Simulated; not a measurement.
How long does CCSD(T) take for MgSiPBr?

MgSiPBr (SMILES P#[Si][Mg][Br]) has 4 atoms, and is taken here as neutral and with spin multiplicity 1. A run at the CCSD(T)/def2-TZVPP level (164 basis functions) took 16 s, on 2 threads of an Arm Neoverse V1. Every run below took under a minute.

Neighbour distances: Mg–Br 2.34 Å, Si–P 1.97 Å, Mg–Si 2.52 Å. Single points, computed with an electronic-structure code. Hardware for each run: 2 threads of an Arm Neoverse V1.

Method   Basis                       Energy (hartree)  Correlation energy (hartree)  HOMO–LUMO gap (eV)  Dipole (D)  Wall time  Notes
PBE0     def2-TZVPD (178 functions)  −3404.48793       –                             4.10                1.75        7.8 s      also forces
CCSD(T)  def2-TZVPP (164 functions)  −3402.53040       −0.77497                      –                   –           16 s       20 frozen orbitals

No ratio is drawn from the two times, since the runs differ in settings.

Another geometry was used too. Neighbour distances: Mg–Br 2.38 Å, Si–P 2.02 Å, Mg–Si 2.49 Å. Single point, computed with an electronic-structure code. Settings: def2-SVP (86 functions); no search from other starts. r²SCAN-D4 took 1.8 s on 2 threads of an Arm Neoverse V1. Result: energy −3404.46297 hartree.

The CCSD(T)/def2-TZVPP run was launched with:
    dft run input.yaml --threads 2 --pin off --max-ram 4350MiB --events-out events.jsonl --progress --plain --runs-dir runs

Each time is the wall time of a single run on a host shared with other jobs, which makes it rough. The times of the program are those of a development build of December 2026. Unless noted, its times include a search for a lower state from other starts. The results hold for the settings shown, and need not be converged.
